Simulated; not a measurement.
Timings for GaAlH3O2: PBE0 and CCSD(T)

GaAlH3O2 has 7 atoms, and is taken here with a charge of +1 and with spin multiplicity 1. A run at the CCSD(T)/def2-TZVP level (165 basis functions) took 14 s, on 2 threads of an Intel Xeon 6975P-C (Granite Rapids). Every run below took under a minute.

Neighbour distances: Ga–O 2.34 Å, Al–O 1.75 Å, Al–H 1.56 Å, O–H 0.98 Å. Single points, computed with an electronic-structure code. Each one ran with 2 threads of an Intel Xeon 6975P-C (Granite Rapids).

Method   Basis                       Energy (hartree)  Correlation energy (hartree)  HOMO–LUMO gap (eV)  Wall time  Notes
PBE0     def2-TZVPD (204 functions)  −2318.98603       –                             6.76                4.2 s      also forces
CCSD(T)  def2-TZVP (165 functions)   −2317.42984       −0.77929                      –                   14 s       16 frozen orbitals

No cost ratio is given, since the runs differ in settings.

The CCSD(T)/def2-TZVP run was launched with:
    dft run input.yaml --threads 2 --pin off --max-ram 4350MiB --events-out events.jsonl --progress --plain --runs-dir runs

Each time is the wall time of a single run on a shared host, where other jobs can slow it. The times of the program are those of a development build of December 2026. Unless noted, its times include a search for a lower state from other starts. Results belong to these settings; their convergence is not shown here.
